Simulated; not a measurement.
# The cost of calculations on HfS2

HfS2 has 3 atoms, and is taken here as neutral and with spin multiplicity 1. A run at the CCSD(T)/def2-TZVPP level (140 basis functions) needed 3.3 s, on 4 threads of an AMD EPYC 9R45 (Zen 5), building on an earlier run. Every run below took under ten seconds.

Neighbour distances: Hf–S 2.36 Å, S–S 2.07 Å. Single points, computed with an electronic-structure code. Settings: no search from other starts; core potential; started from an earlier run. Each run used 4 threads of an AMD EPYC 9R45 (Zen 5).
- PBE-D4 (def2-TZVP, 114 functions; also forces): 0.45 s; energy −844.11231 hartree, HOMO–LUMO gap 1.15 eV, dipole 2.24 D
- B97M-V (def2-TZVP, 114 functions): 1.2 s; energy −844.21696 hartree, HOMO–LUMO gap 1.22 eV
- r²SCAN-D4 (def2-TZVP, 114 functions): 0.80 s; energy −844.38033 hartree, HOMO–LUMO gap 1.49 eV
- B3LYP-D4 (def2-TZVP, 114 functions): 0.40 s; energy −844.47292 hartree, HOMO–LUMO gap 2.57 eV
- PBE0-D4 (def2-TZVP, 114 functions): 0.40 s; energy −844.13116 hartree, HOMO–LUMO gap 2.92 eV
- CCSD(T) (def2-TZVPP, 140 functions; 10 frozen orbitals): 3.3 s; energy −843.25763 hartree, correlation energy −0.70543 hartree

No ratio to PBE-D4/def2-TZVP is drawn for the higher levels, since the runs differ in settings.

The CCSD(T)/def2-TZVPP run was launched with `dft run in.yaml --threads 4 --pin off --events-out ev --progress --plain --max-ram 3916MiB`.

Times are wall-clock times, each measured once on a shared host, where other jobs can slow it. The program was a development build of December 2026, and later builds may differ in speed. The results hold for the settings shown, and need not be converged.
